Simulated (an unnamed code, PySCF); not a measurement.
C4H6O2

C4H6O2 (SMILES C=CC(=O)OC) has 12 atoms, and is taken here as neutral and with spin multiplicity 3, which need not be its ground state.

Neighbour distances: C–O 1.20 to 1.42 Å, C–C 1.33 to 1.48 Å, C–H 1.08 to 1.09 Å. Single points, computed with the unnamed code.

Method   Basis                      Energy (hartree)  Correlation energy (hartree)  Dipole (D)  Wall time  Hardware                   Notes
BLYP     def2-TZVP (222 functions)  −306.35394        –                             1.68        45 s       1 thread, Arm Neoverse V1  unrestricted; also forces
HF       cc-pVDZ (114 functions)    −304.58941        –                             –           8.7 s      1 thread, Arm Neoverse V1  unrestricted
BCCD(T)  STO-3G (36 functions)      −300.97442        −0.34596                      –           14 s       1 thread, Arm Neoverse V2  6 frozen orbitals; restricted open-shell; density fitting; low accuracy setting; also forces

No ratio to BLYP/def2-TZVP is drawn for BCCD(T)/STO-3G, since the runs differ in hardware and settings.

Another geometry was used too. Neighbour distances: C–O 1.21 to 1.43 Å, C–C 1.33 to 1.48 Å, C–H 1.08 to 1.09 Å. Single point, computed with PySCF 2.14.0. Settings: def2-TZVP (222 functions); unrestricted; density fitting; B3LYP-D4. Result: energy −306.46614 hartree, dipole 1.94 D.

The B3LYP-D4/def2-TZVP run was launched with:
    python input.py

Times are wall-clock times, each measured once on a host shared with other jobs, which makes it rough. The times of the unnamed code are those of a development build of December 2026. Unless noted, its times include a search for a lower state from other starts. The results hold for the settings shown, and need not be converged.
